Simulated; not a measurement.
# How long does CCSD(T) take for BHOCl3?

BHOCl3 has 6 atoms, and is taken here with a charge of −1 and with spin multiplicity 1. A run at the CCSD(T)/def2-TZVPPD level (247 basis functions) took 3.8 min, on 4 threads of an Arm Neoverse N1. Every run below took under five minutes.

Neighbour distances: B–Cl 1.86 to 1.91 Å, B–O 1.41 Å, O–H 0.96 Å. Single points, run with an electronic-structure code. Each run used 4 threads of an Arm Neoverse N1.

| Method | Basis | Energy (hartree) | Correlation energy (hartree) | Wall time | Notes |
| --- | --- | --- | --- | --- | --- |
| BLYP-D4 | def2-TZVPPD (247 functions) | −1481.59779 | – | 4.3 s |  |
| PBE-D4 | def2-TZVPPD (247 functions) | −1480.94491 | – | 3.6 s |  |
| B97M-V | def2-TZVPPD (247 functions) | −1481.25013 | – | 14 s |  |
| r²SCAN-D4 | def2-TZVPPD (247 functions) | −1481.47976 | – | 7.5 s |  |
| HF | STO-3G (38 functions) | −1462.69576 | – | 0.20 s |  |
| B3LYP-D4 | def2-TZVPPD (247 functions) | −1481.67756 | – | 6.5 s |  |
| HSE06-D4 | def2-TZVPPD (247 functions) | −1481.03005 | – | 6.0 s |  |
| ωB97M-V | def2-TZVPPD (247 functions) | −1481.52731 | – | 16 s |  |
| B2PLYP | def2-TZVPPD (247 functions) | −1481.16015 | – | 10 s | 17 frozen orbitals |
| MP2 | def2-QZVPPD (399 functions) | −1480.00473 | −1.02308 | 25 s | 17 frozen orbitals |
| CCSD(T) | def2-TZVPPD (247 functions) | −1479.96792 | −1.02693 | 3.8 min | 17 frozen orbitals |

On like hardware and at like settings, ωB97M-V/def2-TZVPPD took about 4.3 times as long as PBE-D4/def2-TZVPPD, B2PLYP/def2-TZVPPD about 2.8 times and CCSD(T)/def2-TZVPPD about 64 times. No ratio to PBE-D4/def2-TZVPPD is drawn for MP2/def2-QZVPPD, since the runs differ in settings.

The CCSD(T)/def2-TZVPPD run was launched with `dft run in.yaml --threads 4 --pin off --events-out ev --progress --plain --max-ram 9574MiB`.

Times are wall-clock times, each measured once on a host shared with other jobs, which makes it rough. The program was a development build of December 2026, and later builds may differ in speed. Unless noted, its times include a search for a lower state from other starts. Results belong to these settings; their convergence is not shown here.
